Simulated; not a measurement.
# Ba3CaS4 at 2 levels of theory: results, times and hardware

The system is a crystal of composition Ba3CaS4. A run at the r²SCAN level (8 atoms, 6×6×6 k mesh) needed 21 s, on 2 threads of an Arm Neoverse V2.

Cell: 8 atoms, space group I4/mmm, edges of 7.666 Å, angles of 131.6°, 131.6° and 70.9°, 30.86 Å³ per atom. Single points with forces and stress, run with an electronic-structure code. Settings: a 6×6×6 k mesh; no spin polarisation. Each one ran with 2 threads of an Arm Neoverse V2.
- PBE (plane waves to 420 eV with PAW; also bands on a path): 12 s; gap 2.23 eV, pressure 0.1 GPa, largest force 0.007 eV/Å
- r²SCAN (plane waves to 500 eV with PAW): 21 s; gap 2.60 eV, pressure 0.0 GPa, largest force 0.002 eV/Å

No ratio is drawn from the two times, since the runs differ in settings.

The r²SCAN run was launched with `dft run input.yaml --threads 2 --pin off --max-ram 3686MiB --backend cpu --events-out ev --progress --plain --runs-dir out`.

Each time is the wall time of a single run on a shared host, where other jobs can slow it. The program was a development build of December 2026, and later builds may differ in speed. Gaps are read on the k mesh, which can miss the band edges. The results hold for the settings shown, and need not be converged.
